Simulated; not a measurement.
# BGe: results and run times by method

BGe has 2 atoms, and is taken here with a charge of +1 and with spin multiplicity 1. A run at the CCSD/cc-pVTZ level (73 basis functions) took 1.4 s, on 1 thread of an Arm Neoverse V2. Every run below took under five minutes.

Neighbour distances: B–Ge 1.99 Å. Single points, computed with an electronic-structure code.

| Method | Basis | Energy (hartree) | Correlation energy (hartree) | Wall time | Hardware | Notes |
| --- | --- | --- | --- | --- | --- | --- |
| PBE | cc-pVTZ (73 functions) | −2101.04825 | – | 18 s | 1 thread, Arm Neoverse V2 | unrestricted |
| B97M-V | cc-pVTZ (73 functions) | −2101.01599 | – | 2.4 min | 1 thread, Arm Neoverse V2 | unrestricted |
| r²SCAN | cc-pVTZ (73 functions) | −2101.36939 | – | 72 s | 1 thread, Arm Neoverse V2 | unrestricted; also forces |
| HF | cc-pVTZ (73 functions) | −2099.66407 | – | 7.5 s | 1 thread, Arm Neoverse V2 | unrestricted |
| B3LYP | cc-pVTZ (73 functions) | −2101.45099 | – | 24 s | 1 thread, Arm Neoverse V2 | unrestricted |
| BHLYP | cc-pVTZ (73 functions) | −2101.37831 | – | 15 s | 1 thread, Arm Neoverse V2 | unrestricted |
| PBE0 | cc-pVTZ (73 functions) | −2101.09921 | – | 31 s | 1 thread, Arm Neoverse V2 | unrestricted; also forces |
| B2PLYP | cc-pVTZ (73 functions) | −2100.96416 | – | 18 s | 1 thread, Arm Neoverse V2 | 15 frozen orbitals; unrestricted |
| B2PLYP | def2-QZVPP (146 functions) | −2100.97167 | – | 9.0 s | 1 × NVIDIA H100 + 2 threads, AMD EPYC 7R13 (Zen 3) | 15 frozen orbitals; unrestricted |
| MP2 | aug-cc-pVDZ (59 functions) | −2116.78114 | −0.12337 | 2.2 s | 1 thread, AMD EPYC 7R43 (Zen 3) | 10 frozen orbitals; no search from other starts; scalar-relativistic; also forces |
| RPA@PBE | cc-pVTZ (73 functions) | −2099.88508 | −0.28025 | 24 s | 1 thread, Arm Neoverse V2 | 15 frozen orbitals; unrestricted |
| CCSD | cc-pVTZ (73 functions) | −2099.77341 | −0.17628 | 1.4 s | 1 thread, Arm Neoverse V2 | 15 frozen orbitals; unrestricted; no search from other starts |

No ratio to PBE/cc-pVTZ is drawn for the higher levels, because of different hardware or settings or searches for a lower state. ⟨S²⟩ of the unrestricted determinant reaches 1.04, against 0.00 for a pure spin state.

The CCSD/cc-pVTZ run was launched with `dft run in.yaml --threads 1 --pin off --events-out ev --progress --plain --max-ram 2393MiB`.

Each time is the wall time of a single run on a host shared with other jobs, which makes it rough. Other jobs may have used the GPU too. The program was a development build of December 2026, and later builds may differ in speed. Unless noted, its times include a search for a lower state from other starts. The results hold for the settings shown, and need not be converged.
